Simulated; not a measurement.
Timings for C4H4FNS: r²SCAN, CCSD(T) and more

C4H4FNS (SMILES Fc1c[nH]cc1S) has 11 atoms, and is taken here as neutral and with spin multiplicity 1. A run at the CCSD(T)/def2-SVP level (122 basis functions) needed 32 s, on 2 threads of an Arm Neoverse V1.

Neighbour distances include: C–S 1.77 Å, C–F 1.34 Å, C–N 1.38 Å, C–C 1.39 to 1.43 Å. Single points, computed with an electronic-structure code. Each run used 2 threads of an Arm Neoverse V1.

Method   Basis                       Energy (hartree)  Correlation energy (hartree)  Wall time  Notes
MP2      def2-TZVPP (284 functions)  −706.56880        −1.25927                      14 s       11 frozen orbitals
CCSD(T)  def2-SVP (122 functions)    −705.89354        −1.07796                      32 s       11 frozen orbitals

No cost ratio is given, since the runs differ in settings.

Another geometry was used too. Neighbour distances include: C–S 1.76 Å, C–F 1.34 Å, C–N 1.36 Å, C–C 1.37 to 1.41 Å. Single point, run with an electronic-structure code. Settings: def2-SVP (122 functions); no search from other starts. r²SCAN-D4 took 3.3 s on 2 threads of an Arm Neoverse V1. Result: energy −707.04951 hartree, HOMO–LUMO gap 5.05 eV.

The CCSD(T)/def2-SVP run was launched with:
    dft run input.yaml --threads 2 --pin off --max-ram 5220MiB --events-out events.jsonl --progress --plain --runs-dir runs

Times are wall-clock times, each measured once on a host shared with other jobs, which makes it rough. The times of the program are those of a development build of December 2026. Unless noted, its times include a search for a lower state from other starts. Results belong to these settings; their convergence is not shown here.
